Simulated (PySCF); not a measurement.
# C9H14BN: results and run times by method

C9H14BN (SMILES [BH2-](C1CCC1)[n+]1ccccc1) has 25 atoms, and is taken here as neutral and with spin multiplicity 1. An NMR calculation at the PBE0/pcSseg-1 level (257 basis functions) took 53 s in PySCF, on 1 thread of an Arm Neoverse V2. Every run below took under five minutes.

Neighbour distances include: C–N 1.34 Å, B–N 1.60 Å, C–C 1.39 to 1.55 Å, B–C 1.62 Å. NMR calculations, run with PySCF 2.14.0 (with in-house routines). Settings: pcSseg-1 (257 functions); density fitting. Hardware for each run: 1 thread of an Arm Neoverse V2.

| Method | Mean C shielding (ppm) | Mean H shielding (ppm) | HOMO–LUMO gap (eV) | Wall time | Notes |
| --- | --- | --- | --- | --- | --- |
| KT2 | 95.4 | 27.05 | 2.81 | 76 s |  |
| PBE0 | 91.8 | 27.08 | 5.36 | 53 s | continuum solvent, methanol |

No cost ratio is given, since the runs differ in settings.

Each time is the wall time of a single run on a host shared with other jobs, which makes it rough. The results hold for the settings shown, and need not be converged.
